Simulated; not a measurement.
# CH2Al2F: results and run times by method

CH2Al2F has 6 atoms, and is taken here with a charge of +1 and with spin multiplicity 1. A run at the PBE0/def2-TZVPD level (181 basis functions) needed 8.7 s, on 1 thread of an AMD EPYC 7R43 (Zen 3). Every run below took under ten seconds.

Neighbour distances: Al–Al 2.80 Å, Al–F 1.82 Å, Al–C 2.03 Å, C–H 1.10 to 1.11 Å. Single points, run with an electronic-structure code. Hardware for each run: 1 thread of an AMD EPYC 7R43 (Zen 3).

| Method | Basis | Energy (hartree) | HOMO–LUMO gap (eV) | Wall time | Notes |
| --- | --- | --- | --- | --- | --- |
| r²SCAN-D4 | def2-SVP (74 functions) | −623.39291 | 1.27 | 2.5 s | no search from other starts |
| HF | STO-3G (30 functions) | −614.49631 | – | 0.29 s |  |

No cost ratio is given, since the runs differ in settings.

Another geometry was used too. Neighbour distances: Al–Al 2.82 Å, Al–F 1.86 Å, Al–C 2.01 Å, C–H 1.11 Å. Single point with forces, computed with an electronic-structure code. Settings: def2-TZVPD (181 functions). PBE0 took 8.7 s on 1 thread of an AMD EPYC 7R43 (Zen 3). Result: energy −623.47603 hartree, HOMO–LUMO gap 2.37 eV.

The PBE0/def2-TZVPD run was launched with `dft run input.yaml --threads 1 --pin off --max-ram 2610MiB --events-out events.jsonl --progress --plain --runs-dir runs`.

Each time is the wall time of a single run on a host shared with other jobs, which makes it rough. The program was a development build of December 2026, and later builds may differ in speed. Unless noted, its times include a search for a lower state from other starts. Results belong to these settings; their convergence is not shown here.
